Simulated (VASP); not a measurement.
# LuIBr at 2 levels of theory: results, times and hardware

The system is a slab of composition LuIBr. A run at the r²SCAN level (3 atoms, 12×12×1 k mesh) finished in 39 min in VASP, with 4 MPI ranks on an Intel Xeon Platinum 8375C (Ice Lake).

Cell: 3 atoms, edges of 3.846, 3.846 and 32.000 Å, angles of 90°, 90° and 120°. Single points with forces, stress and populations, computed with VASP 6.6.1. Settings: a 12×12×1 k mesh; spin-polarised.
- PBE-D3(BJ) (plane waves to 520 eV with PAW (Br, I, Lu)): 20 min with 1 MPI rank on an Intel Xeon; gap 0.16 eV, largest force 0.023 eV/Å, net moment 1.00 μB
- r²SCAN (plane waves to 580 eV with PAW (Br, I, Lu); also fields on a grid): 39 min with 4 MPI ranks on an Intel Xeon Platinum 8375C (Ice Lake); gap 0.51 eV, largest force 0.056 eV/Å, net moment 1.00 μB

No cost ratio is given, since the runs differ in hardware and settings. The time of r²SCAN includes a first step with PBE, which took 11 min.

Each step of the r²SCAN run was launched with `mpirun -np 4 vasp_std > vasp.out`.

Each time is the wall time of a single run on a host shared with other jobs, which makes it rough. Gaps lie between the cell's highest filled and lowest empty level on the k mesh. Results belong to these settings; their convergence is not shown here.
